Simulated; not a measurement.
The cost of calculations on C4H7FO

C4H7FO (SMILES C=C(O)C(C)F) has 13 atoms, and is taken here as neutral and with spin multiplicity 1. A run at the CCSD(T)/def2-SVP level (119 basis functions) took 16 s, on 2 threads of an Intel Xeon at 2.7 GHz. Every run below took under a minute.

Neighbour distances include: C–F 1.38 Å, C–O 1.36 Å, C–C 1.34 to 1.52 Å, O–H 0.97 Å. Single points, run with an electronic-structure code. Hardware for each run: 2 threads of an Intel Xeon at 2.7 GHz.

Method   Basis                       Energy (hartree)  Correlation energy (hartree)  Wall time  Notes
MP2      def2-TZVPP (284 functions)  −331.11614        −1.15324                      8.4 s      6 frozen orbitals
CCSD(T)  def2-SVP (119 functions)    −330.56772        −0.99436                      16 s       6 frozen orbitals

No ratio is drawn from the two times, since the runs differ in settings.

Another geometry was used too. Neighbour distances include: C–F 1.38 Å, C–O 1.36 Å, C–C 1.32 to 1.52 Å, O–H 0.97 Å. Single point, computed with an electronic-structure code. Settings: def2-SVP (119 functions); no search from other starts. r²SCAN-D4 took 1.4 s on 2 threads of an Intel Xeon at 2.7 GHz. Result: energy −331.25508 hartree, HOMO–LUMO gap 5.83 eV.

The CCSD(T)/def2-SVP run was launched with:
    dft run input.yaml --threads 2 --pin off --max-ram 5220MiB --events-out events.jsonl --progress --plain --runs-dir runs

Times are wall-clock times, each measured once on a shared host, where other jobs can slow it. The times of the program are those of a development build of December 2026. Unless noted, its times include a search for a lower state from other starts. Results belong to these settings; their convergence is not shown here.
